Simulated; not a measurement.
# The cost of calculations on CH4BLi

CH4BLi has 7 atoms, and is taken here as neutral and with spin multiplicity 1. A run at the CCSD(T)/def2-TZVPP level (137 basis functions) needed 9.0 s, on 2 threads of an Intel Xeon Platinum 8488C (Sapphire Rapids). Every run below took under ten seconds.

Neighbour distances: B–C 1.57 Å, Li–B 2.21 Å, C–H 1.09 to 1.11 Å, B–H 1.22 Å. Single points, computed with an electronic-structure code. Settings: def2-TZVPP (137 functions). Each one ran with 2 threads of an Intel Xeon Platinum 8488C (Sapphire Rapids).

| Method | Energy (hartree) | Correlation energy (hartree) | HOMO–LUMO gap (eV) | Wall time | Notes |
| --- | --- | --- | --- | --- | --- |
| PBE-D4 | −72.70563 | – | – | 1.2 s |  |
| r²SCAN-D4 | −72.78036 | – | – | 1.8 s |  |
| B3LYP-D4 | −72.85835 | – | – | 1.4 s |  |
| PBE0-D4 | −72.72561 | – | 3.42 | 1.5 s |  |
| ωB97M-V | −72.78139 | – | – | 4.6 s |  |
| CCSD(T) | −72.65583 | −0.37278 | – | 9.0 s | 2 frozen orbitals |

At the same numerical settings on the same kind of machine, r²SCAN-D4 took about 1.5 times as long as PBE-D4, ωB97M-V about 3.8 times and CCSD(T) about 7.5 times.

The CCSD(T) run was launched with `dft run in.yaml --threads 2 --pin off --events-out ev --progress --plain --max-ram 4352MiB`.

Each time is the wall time of a single run on a host shared with other jobs, which makes it rough. The times of the program are those of a development build of December 2026. Unless noted, its times include a search for a lower state from other starts. The results hold for the settings shown, and need not be converged.
